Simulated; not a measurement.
# What r²SCAN and PBE0 cost for C4H7AlO2

C4H7AlO2 (SMILES [CH3][AlH-]1[O]C=CC=[O+]1) has 14 atoms, and is taken here as neutral and with spin multiplicity 3, which need not be its ground state. A run at the PBE0/def2-SVPD level (206 basis functions) finished in 9.0 s, on 4 threads of an Arm Neoverse V1.

Neighbour distances include: Al–O 1.88 Å, Al–C 1.95 Å, C–O 1.27 Å, C–C 1.40 Å. Single point, computed with an electronic-structure code. Settings: def2-SVPD (206 functions); unrestricted. PBE0 took 9.0 s on 4 threads of an Arm Neoverse V1. Result: energy −548.74241 hartree.

Another geometry was used too. Neighbour distances include: Al–O 1.84 Å, Al–C 1.99 Å, C–O 1.26 Å, C–C 1.39 Å. Single point, run with an electronic-structure code. Settings: def2-SVP (137 functions); unrestricted; no search from other starts. r²SCAN-D4 took 3.3 s on 2 threads of an Intel Xeon 6975P-C (Granite Rapids). Result: energy −548.99098 hartree.

The PBE0/def2-SVPD run was launched with `dft run input.yaml --threads 4 --pin off --max-ram 7830MiB --events-out events.jsonl --progress --plain --runs-dir runs`.

Each time is the wall time of a single run on a shared host, where other jobs can slow it. The program was a development build of December 2026, and later builds may differ in speed. Unless noted, its times include a search for a lower state from other starts. The results hold for the settings shown, and need not be converged.
